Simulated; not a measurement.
# What r²SCAN and CCSD(T) cost for C2AlTe

C2AlTe (SMILES [Al][C]#C[Te-]) has 4 atoms, and is taken here with a charge of −1 and with spin multiplicity 1. A run at the CCSD(T)/def2-SVPD level (99 basis functions) finished in 7.8 s, on 1 thread of an Arm Neoverse V1. Every run below took under a minute.

Neighbour distances: C–Te 2.00 Å, Al–C 1.89 Å, C–C 1.26 Å. Single points, run with an electronic-structure code. Settings: core potential. Each one ran with 1 thread of an Arm Neoverse V1.
- PBE0 (def2-TZVPD, 176 functions; also forces): 9.9 s; energy −586.50392 hartree, HOMO–LUMO gap 3.27 eV
- MP2 (def2-TZVPPD, 181 functions; 11 frozen orbitals): 8.4 s; energy −585.50319 hartree, correlation energy −0.82462 hartree
- CCSD(T) (def2-SVPD, 99 functions; 11 frozen orbitals): 7.8 s; energy −584.97986 hartree, correlation energy −0.48015 hartree

No ratio to PBE0/def2-TZVPD is drawn for MP2/def2-TZVPPD or CCSD(T)/def2-SVPD, since the runs differ in settings.

Another geometry was used too. Neighbour distances: C–Te 1.97 Å, Al–C 1.88 Å, C–C 1.25 Å. Single point, computed with an electronic-structure code. Settings: def2-SVPD (99 functions); no search from other starts; core potential. r²SCAN-D4 took 2.7 s on 1 thread of an Arm Neoverse V1. Result: energy −586.55898 hartree.

The CCSD(T)/def2-SVPD run was launched with `dft run input.yaml --threads 1 --pin off --max-ram 2610MiB --events-out events.jsonl --progress --plain --runs-dir runs`.

Each time is the wall time of a single run on a shared host, where other jobs can slow it. The program was a development build of December 2026, and later builds may differ in speed. Unless noted, its times include a search for a lower state from other starts. Results belong to these settings; their convergence is not shown here.
